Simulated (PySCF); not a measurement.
# What KT3 and PBE0 cost for C6H9GeN

C6H9GeN (SMILES CN=CC1=[CH][GeH2][CH]=C1) has 17 atoms, and is taken here as neutral and with spin multiplicity 1. An NMR calculation at the PBE0/pcSseg-1 level (205 basis functions) finished in 37 s in PySCF, on 1 thread of an Arm Neoverse V1.

Neighbour distances include: Ge–C 1.94 to 1.95 Å, C–N 1.27 to 1.43 Å, C–C 1.35 to 1.49 Å, Ge–H 1.54 Å. NMR calculations, run with PySCF 2.14.0 (with in-house routines). Settings: pcSseg-1 (205 functions); density fitting. Each one ran with 1 thread of an Arm Neoverse V1.

| Method | Mean C shielding (ppm) | Mean H shielding (ppm) | HOMO–LUMO gap (eV) | Wall time | Notes |
| --- | --- | --- | --- | --- | --- |
| KT3 | 59.5 | 25.98 | 2.85 | 48 s |  |
| PBE0 | 49.6 | 25.61 | 4.68 | 37 s | continuum solvent, methanol |

No ratio is drawn from the two times, since the runs differ in settings.

Times are wall-clock times, each measured once on a host shared with other jobs, which makes it rough. Results belong to these settings; their convergence is not shown here.
